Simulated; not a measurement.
# How long does r²SCAN take for InSiO2Cl?

InSiO2Cl (SMILES [Cl][In-]12[O][Si+]1[O]2) has 5 atoms, and is taken here as neutral and with spin multiplicity 3, which need not be its ground state. A run at the r²SCAN-D4/def2-SVP level (90 basis functions) finished in 14 s, on 1 thread of an AMD EPYC (Zen 3). Every run below took under a minute.

Neighbour distances: In–Cl 2.40 Å, In–Si 2.80 Å, In–O 2.39 to 2.40 Å, Si–O 1.56 Å. Single points, computed with an electronic-structure code. Settings: unrestricted. Each run used 1 thread of an AMD EPYC (Zen 3).
- r²SCAN-D4 (def2-SVP, 90 functions; no search from other starts; core potential): 14 s; energy −1089.93460 hartree
- HF (STO-3G, 55 functions): 22 s; energy −6570.76493 hartree

No cost ratio is given, since the runs differ in settings.

The r²SCAN-D4/def2-SVP run was launched with `dft run input.yaml --threads 1 --pin off --max-ram 2610MiB --events-out events.jsonl --progress --plain --runs-dir runs`.

Times are wall-clock times, each measured once on a shared host, where other jobs can slow it. The program was a development build of December 2026, and later builds may differ in speed. Unless noted, its times include a search for a lower state from other starts. The results hold for the settings shown, and need not be converged.
